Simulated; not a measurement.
# Timings for Pb3Te3: PBE, PBE0 and more

Pb3Te3 has 6 atoms, and is taken here with a charge of +1 and with spin multiplicity 2. A run at the PBE0-D4/def2-SVP level (156 basis functions) took 18 s, on 4 threads of an AMD EPYC 7B13 (Zen 3). Every run below took under a minute.

Neighbour distances: Pb–Pb 3.45 Å, Pb–Te 2.90 to 3.13 Å. Single points, computed with an electronic-structure code. Settings: def2-SVP (156 functions); unrestricted; no search from other starts; core potential. Hardware for each run: 4 threads of an AMD EPYC 7B13 (Zen 3).
- PBE-D4 (started from an earlier run): 5.5 s; energy −1382.82690 hartree
- B97M-V (started from an earlier run): 55 s; energy −1382.67472 hartree
- PBE0-D4: 18 s; energy −1382.77360 hartree

No ratio to PBE-D4 is drawn for B97M-V or PBE0-D4, because of different settings or a start from an earlier run.

The PBE0-D4 run was launched with `dft run in.yaml --threads 4 --pin off --events-out ev --progress --plain --max-ram 4787MiB`.

Times are wall-clock times, each measured once on a shared host, where other jobs can slow it. The program was a development build of December 2026, and later builds may differ in speed. Results belong to these settings; their convergence is not shown here.
